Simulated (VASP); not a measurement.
# What LDA and r²SCAN cost for SmRh

The system is a crystal of composition SmRh. A run at the r²SCAN level (2 atoms, 10×10×10 k mesh) took 9.0 min in VASP, with 4 MPI ranks on an Intel Xeon Platinum 8488C (Sapphire Rapids). Every run below took under ten minutes.

Cell: 2 atoms, space group Pm-3m, edges of 3.466 Å, angles of 90°, 20.82 Å³ per atom. Single points with populations and fields on a grid, run with VASP 6.6.1. Settings: plane waves to 600 eV with PAW (Rh_pv, Sm); an 8×8×8 k mesh; spin-polarised. Each one ran with 1 MPI rank on an Intel Xeon Platinum 8488C (Sapphire Rapids).

| Method | Gap (eV) | Pressure (GPa) | Net moment (μB) | Wall time |
| --- | --- | --- | --- | --- |
| LDA | none | −6.3 | 5.46 | 1.8 min |
| PBEsol | none | −3.1 | 5.47 | 2.1 min |

No ratio is drawn from the two times, because of possibly different states.

Another cell: 2 atoms, space group P4/mmm, edges of 3.553, 3.553 and 3.342 Å, angles of 90°, 21.09 Å³ per atom. Single point with forces, stress, populations and field gradients, computed with VASP 6.6.1. Settings: plane waves to 800 eV with PAW (Rh_pv, Sm); a 10×10×10 k mesh; spin-polarised. r²SCAN took 9.0 min with 4 MPI ranks on an Intel Xeon Platinum 8488C (Sapphire Rapids). Result: no gap, pressure 0.4 GPa, net moment 5.47 μB.

The time of r²SCAN includes a first step with PBE, which took 4.1 min.

Each step of the r²SCAN run was launched with `mpirun -np 4 vasp_std > vasp.out`.

Each time is the wall time of a single run on a shared host, where other jobs can slow it. Some runs may not have reached the lowest state. The results hold for the settings shown, and need not be converged.
